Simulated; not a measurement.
# Ga2S3: results and run times by method

Ga2S3 has 5 atoms, and is taken here as neutral and with spin multiplicity 5, which need not be its ground state. A run at the PBE0-D4/def2-TZVP level (207 basis functions) finished in 18 s, on 4 threads of an Intel Xeon Platinum 8375C (Ice Lake), building on an earlier run. Every run below took under five minutes.

Neighbour distances: Ga–S 2.29 to 2.47 Å. Single points, computed with an electronic-structure code. Settings: unrestricted; no search from other starts. Each run used 4 threads of an Intel Xeon Platinum 8375C (Ice Lake).

| Method | Basis | Energy (hartree) | Wall time | Notes |
| --- | --- | --- | --- | --- |
| PBE-D4 | def2-TZVP (207 functions) | −5043.27250 | 11 s | started from an earlier run |
| r²SCAN-D4 | def2-TZVP (207 functions) | −5044.25229 | 30 s | started from an earlier run |
| HF | 6-31G (93 functions) | −5038.37296 | 4.9 s |  |
| BHLYP-D4 | def2-TZVP (207 functions) | −5044.29668 | 52 s | started from an earlier run |
| PBE0-D4 | def2-TZVP (207 functions) | −5043.43012 | 18 s | started from an earlier run |
| ωB97X-V | def2-TZVP (207 functions) | −5043.77603 | 2.6 min | started from an earlier run |

No ratio to PBE-D4/def2-TZVP is drawn for the higher levels, because of a start from an earlier run.

The PBE0-D4/def2-TZVP run was launched with `dft run in.yaml --threads 4 --pin off --events-out ev --progress --plain --max-ram 8704MiB`.

Each time is the wall time of a single run on a host shared with other jobs, which makes it rough. The times of the program are those of a development build of December 2026. The results hold for the settings shown, and need not be converged.
